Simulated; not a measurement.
# InSnSi2H3: results and run times by method

InSnSi2H3 has 7 atoms, and is taken here with a charge of +1 and with spin multiplicity 2. A run at the r²SCAN-D4/def2-SVP level (103 basis functions) finished in 5.4 s, on 2 threads of an Intel Xeon Platinum 8259CL (Cascade Lake). Every run below took under a minute.

Neighbour distances: Sn–Si 2.65 to 2.76 Å, In–Si 2.96 Å, Si–H 1.56 to 1.58 Å. No bond of normal length joins InSnSi2H2 and H, which come within 2.32 Å. Single points, computed with an electronic-structure code. Settings: unrestricted. Each one ran with 2 threads of an Intel Xeon Platinum 8259CL (Cascade Lake).

| Method | Basis | Energy (hartree) | Wall time | Notes |
| --- | --- | --- | --- | --- |
| r²SCAN-D4 | def2-SVP (103 functions) | −984.77504 | 5.4 s | no search from other starts; core potential |
| HF | STO-3G (75 functions) | −12218.77255 | 23 s |  |

No ratio is drawn from the two times, since the runs differ in settings. ⟨S²⟩ of the unrestricted determinant reaches 1.41, against 0.75 for a pure spin state.

The r²SCAN-D4/def2-SVP run was launched with `dft run input.yaml --threads 2 --pin off --max-ram 4350MiB --events-out events.jsonl --progress --plain --runs-dir runs`.

Each time is the wall time of a single run on a shared host, where other jobs can slow it. The program was a development build of December 2026, and later builds may differ in speed. Unless noted, its times include a search for a lower state from other starts. The results hold for the settings shown, and need not be converged.
